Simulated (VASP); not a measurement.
# The cost of calculations on LuSeI

The system is a slab of composition LuSeI. A run at the r²SCAN level (3 atoms, 9×9×1 k mesh) needed 21 min in VASP, with 1 MPI rank on an Intel Xeon.

Cell: 3 atoms, edges of 3.979, 3.979 and 32.000 Å, angles of 90°, 90° and 120°. Single points with forces and stress, run with VASP 6.6.1. Settings: a 9×9×1 k mesh; no spin polarisation. Each run used 1 MPI rank on an Intel Xeon.

| Method | Basis | Gap (eV) | Largest force (eV/Å) | Wall time | Notes |
| --- | --- | --- | --- | --- | --- |
| PBE-D3(BJ) | PAW (I, Lu, Se), 520 eV | 2.37 | 0.043 | 5.5 min | also fields on a grid |
| r²SCAN | PAW (I, Lu, Se), 580 eV | 2.72 | 0.120 | 21 min |  |

No cost ratio is given, since the runs differ in settings. The time of r²SCAN includes a first step with PBE, which took 5.1 min.

Each step of the r²SCAN run was launched with `mpirun -np 1 vasp_std > vasp.out`.

Times are wall-clock times, each measured once on a host shared with other jobs, which makes it rough. Gaps lie between the cell's highest filled and lowest empty level on the k mesh. The results hold for the settings shown, and need not be converged.
